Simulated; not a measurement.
# Timings for Li4Br3: PBE, CCSD(T) and more

Li4Br3 has 7 atoms, and is taken here with a charge of +1 and with spin multiplicity 1. A run at the CCSD(T)/def2-SVP level (132 basis functions) finished in 24 s, on 4 threads of an Arm Neoverse V1, building on an earlier run. Every run below took under a minute.

Neighbour distances: Li–Br 2.44 to 2.53 Å, Li–Li 3.08 Å. Single points, computed with an electronic-structure code. Settings: no search from other starts; started from an earlier run. Each one ran with 4 threads of an Arm Neoverse V1.

| Method | Basis | Energy (hartree) | Correlation energy (hartree) | HOMO–LUMO gap (eV) | Wall time | Notes |
| --- | --- | --- | --- | --- | --- | --- |
| PBE-D4 | def2-TZVP (200 functions) | −7751.49586 | – | 5.59 | 2.7 s |  |
| revPBE-D4 | def2-TZVP (200 functions) | −7752.08467 | – | 5.55 | 2.7 s |  |
| B97M-V | def2-TZVP (200 functions) | −7751.46850 | – | 6.15 | 13 s |  |
| r²SCAN-D4 | def2-TZVP (200 functions) | −7752.69638 | – | 6.57 | 7.0 s | also forces |
| HF | def2-TZVP (200 functions) | −7747.29355 | – | 11.90 | 4.6 s |  |
| B3LYP-D4 | def2-TZVP (200 functions) | −7752.87828 | – | 6.87 | 5.5 s |  |
| PBE0-D4 | def2-TZVP (200 functions) | −7751.78974 | – | 7.42 | 5.5 s |  |
| ωB97M-V | def2-TZVP (200 functions) | −7752.30039 | – | 10.41 | 15 s |  |
| MP2 | def2-TZVP (200 functions) | −7748.27575 | −0.98206 | – | 3.5 s | 27 frozen orbitals |
| RPA@PBE | def2-TZVP (200 functions) | −7748.77328 | −1.52947 | – | 6.0 s | 27 frozen orbitals |
| CCSD(T) | def2-SVP (132 functions) | −7747.08972 | −0.75046 | – | 24 s | 27 frozen orbitals |

No ratio to PBE-D4/def2-TZVP is drawn for the higher levels, because of different settings or a start from an earlier run.

The CCSD(T)/def2-SVP run was launched with `dft run in.yaml --threads 4 --pin off --events-out ev --progress --plain --max-ram 3916MiB`.

Each time is the wall time of a single run on a shared host, where other jobs can slow it. The times of the program are those of a development build of December 2026. Results belong to these settings; their convergence is not shown here.
